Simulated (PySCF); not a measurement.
# The cost of calculations on C6H9N

C6H9N (SMILES [H]N=C(C)CC#CC) has 16 atoms, and is taken here as neutral and with spin multiplicity 1. An NMR calculation at the PBE0/6-311+G(2d,p) level (243 basis functions) needed 32 s in PySCF, on 1 thread of an Arm Neoverse V2. Every run below took under a minute.

Neighbour distances: C–N 1.26 Å, C–C 1.20 to 1.52 Å, N–H 1.02 Å, C–H 1.09 to 1.10 Å. NMR calculations, computed with PySCF 2.14.0 (with in-house routines). Settings: density fitting. Hardware for each run: 1 thread of an Arm Neoverse V2.

| Method | Basis | Mean C shielding (ppm) | Mean H shielding (ppm) | HOMO–LUMO gap (eV) | Wall time | Notes |
| --- | --- | --- | --- | --- | --- | --- |
| B97-D | 6-311G** (180 functions) | 120.1 | 29.04 | 4.71 | 27 s |  |
| revPBE | pcSseg-1 (164 functions) | 115.0 | 28.50 | 4.68 | 17 s | continuum solvent, cyclohexane; also field gradients and a triplet excitation |
| PBE0 | 6-311+G(2d,p) (243 functions) | 120.2 | 28.78 | 6.97 | 32 s | continuum solvent, cyclohexane; also field gradients |

No ratio to B97-D/6-311G** is drawn for PBE0/6-311+G(2d,p), since the runs differ in settings.

Times are wall-clock times, each measured once on a host shared with other jobs, which makes it rough. The results hold for the settings shown, and need not be converged.
